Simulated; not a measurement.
# Timings for OsSO3: PBE, CCSD(T) and more

OsSO3 has 5 atoms, and is taken here as neutral and with spin multiplicity 1. A run at the CCSD(T)/def2-TZVPP level (191 basis functions) finished in 70 s, on 4 threads of an Intel Xeon Platinum 8259CL (Cascade Lake), building on an earlier run. Every run below took under five minutes.

Neighbour distances: Os–S 2.12 Å, Os–O 1.71 Å. Single points, run with an electronic-structure code. Settings: no search from other starts; core potential; started from an earlier run. Each run used 4 threads of an Intel Xeon Platinum 8259CL (Cascade Lake).

| Method | Basis | Energy (hartree) | Correlation energy (hartree) | HOMO–LUMO gap (eV) | Wall time | Notes |
| --- | --- | --- | --- | --- | --- | --- |
| BLYP-D4 | def2-TZVP (170 functions) | −714.75862 | – | 2.71 | 1.3 s |  |
| PBE-D4 | def2-TZVP (170 functions) | −714.43846 | – | 2.75 | 1.4 s |  |
| r²SCAN-D4 | def2-TZVP (170 functions) | −714.67007 | – | 2.95 | 2.7 s |  |
| B3LYP-D4 | def2-TZVP (170 functions) | −714.76567 | – | 4.06 | 1.8 s |  |
| HSE06-D4 | def2-TZVP (170 functions) | −714.30838 | – | 3.69 | 1.9 s |  |
| ωB97M-V | def2-TZVP (170 functions) | −714.50121 | – | 8.42 | 5.5 s |  |
| B2PLYP | def2-TZVP (170 functions) | −714.33416 | – | – | 3.4 s | 8 frozen orbitals |
| MP2 | def2-TZVP (170 functions) | −713.54354 | −1.60737 | – | 3.0 s | 8 frozen orbitals |
| RPA@PBE | def2-TZVP (170 functions) | −713.92387 | −2.07585 | – | 3.0 s | 8 frozen orbitals |
| CCSD(T) | def2-TZVPP (191 functions) | −713.58460 | −1.63603 | – | 70 s | 8 frozen orbitals |

No ratio to PBE-D4/def2-TZVP is drawn for the higher levels, because of different settings or a start from an earlier run.

The CCSD(T)/def2-TZVPP run was launched with `dft run in.yaml --threads 4 --pin off --events-out ev --progress --plain --max-ram 3916MiB`.

Each time is the wall time of a single run on a host shared with other jobs, which makes it rough. The program was a development build of December 2026, and later builds may differ in speed. The results hold for the settings shown, and need not be converged.
